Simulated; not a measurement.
# Timings for C3H6AlNS: r²SCAN, CCSD(T) and more

C3H6AlNS has 12 atoms, and is taken here as neutral and with spin multiplicity 1. A run at the CCSD(T)/def2-SVP level (122 basis functions) took 7.8 s, on 2 threads of an Intel Xeon 6975P-C (Granite Rapids). Every run below took under ten seconds.

Neighbour distances include: Al–S 2.47 Å, C–S 1.90 Å, Al–C 1.96 to 2.03 Å, C–N 1.18 Å. Single points, computed with an electronic-structure code. Each one ran with 2 threads of an Intel Xeon 6975P-C (Granite Rapids).

| Method | Basis | Energy (hartree) | Correlation energy (hartree) | Wall time | Notes |
| --- | --- | --- | --- | --- | --- |
| MP2 | def2-TZVPP (292 functions) | −812.02054 | −0.94900 | 7.5 s | 14 frozen orbitals |
| CCSD(T) | def2-SVP (122 functions) | −811.50143 | −0.84760 | 7.8 s | 14 frozen orbitals |

No ratio is drawn from the two times, since the runs differ in settings.

Another geometry was used too. Neighbour distances include: Al–S 2.43 Å, C–S 1.90 Å, Al–C 1.99 to 2.03 Å, C–N 1.15 Å. Single point, computed with an electronic-structure code. Settings: def2-SVP (122 functions); no search from other starts. r²SCAN-D4 took 1.7 s on 2 threads of an Intel Xeon 6975P-C (Granite Rapids). Result: energy −812.80721 hartree, HOMO–LUMO gap 5.67 eV.

The CCSD(T)/def2-SVP run was launched with `dft run input.yaml --threads 2 --pin off --max-ram 5220MiB --events-out events.jsonl --progress --plain --runs-dir runs`.

Times are wall-clock times, each measured once on a host shared with other jobs, which makes it rough. The times of the program are those of a development build of December 2026. Unless noted, its times include a search for a lower state from other starts. Results belong to these settings; their convergence is not shown here.
